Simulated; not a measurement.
C5H6BP: results and run times by method

C5H6BP (SMILES Bc1ccpcc1) has 13 atoms, and is taken here as neutral and with spin multiplicity 1. A run at the CCSD(T)/def2-SVP level (132 basis functions) finished in 21 s, on 2 threads of an Intel Xeon Platinum 8259CL (Cascade Lake). Every run below took under a minute.

Neighbour distances include: C–P 1.74 Å, C–C 1.39 to 1.42 Å, B–C 1.54 Å, C–H 1.10 Å. Single points, computed with an electronic-structure code. Each one ran with 2 threads of an Intel Xeon Platinum 8259CL (Cascade Lake).

Method   Basis                       Energy (hartree)  Correlation energy (hartree)  Wall time  Notes
MP2      def2-TZVPP (312 functions)  −559.34260        −1.02977                      17 s       11 frozen orbitals
CCSD(T)  def2-SVP (132 functions)    −558.89514        −0.93643                      21 s       11 frozen orbitals

No ratio is drawn from the two times, since the runs differ in settings.

Another geometry was used too. Neighbour distances include: C–P 1.74 Å, C–C 1.37 to 1.41 Å, B–C 1.54 Å, C–H 1.08 Å. Single point, run with an electronic-structure code. Settings: def2-SVP (132 functions); no search from other starts. r²SCAN-D4 took 2.7 s on 2 threads of an Intel Xeon Platinum 8259CL (Cascade Lake). Result: energy −559.88515 hartree, HOMO–LUMO gap 3.62 eV.

The CCSD(T)/def2-SVP run was launched with:
    dft run input.yaml --threads 2 --pin off --max-ram 5220MiB --events-out events.jsonl --progress --plain --runs-dir runs

Times are wall-clock times, each measured once on a shared host, where other jobs can slow it. The times of the program are those of a development build of December 2026. Unless noted, its times include a search for a lower state from other starts. Results belong to these settings; their convergence is not shown here.
